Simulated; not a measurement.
MgGaNH5O at 2 levels of theory: results, times and hardware

MgGaNH5O has 9 atoms, and is taken here as neutral and with spin multiplicity 2. A run at the r²SCAN-D4/def2-SVP level (103 basis functions) took 4.8 s, on 2 threads of an Arm Neoverse V1. Every run below took under ten seconds.

Neighbour distances include: Mg–Ga 2.78 Å, Ga–O 1.89 Å, Ga–N 2.04 Å, Mg–O 2.08 Å. Single points, computed with an electronic-structure code. Settings: unrestricted. Each run used 2 threads of an Arm Neoverse V1.

Method     Basis                     Energy (hartree)  Wall time  Notes
r²SCAN-D4  def2-SVP (103 functions)  −2257.40536       4.8 s      no search from other starts
HF         STO-3G (42 functions)     −2228.58450       3.3 s

No cost ratio is given, since the runs differ in settings.

The r²SCAN-D4/def2-SVP run was launched with:
    dft run input.yaml --threads 2 --pin off --max-ram 4350MiB --events-out events.jsonl --progress --plain --runs-dir runs

Times are wall-clock times, each measured once on a host shared with other jobs, which makes it rough. The times of the program are those of a development build of December 2026. Unless noted, its times include a search for a lower state from other starts. The results hold for the settings shown, and need not be converged.
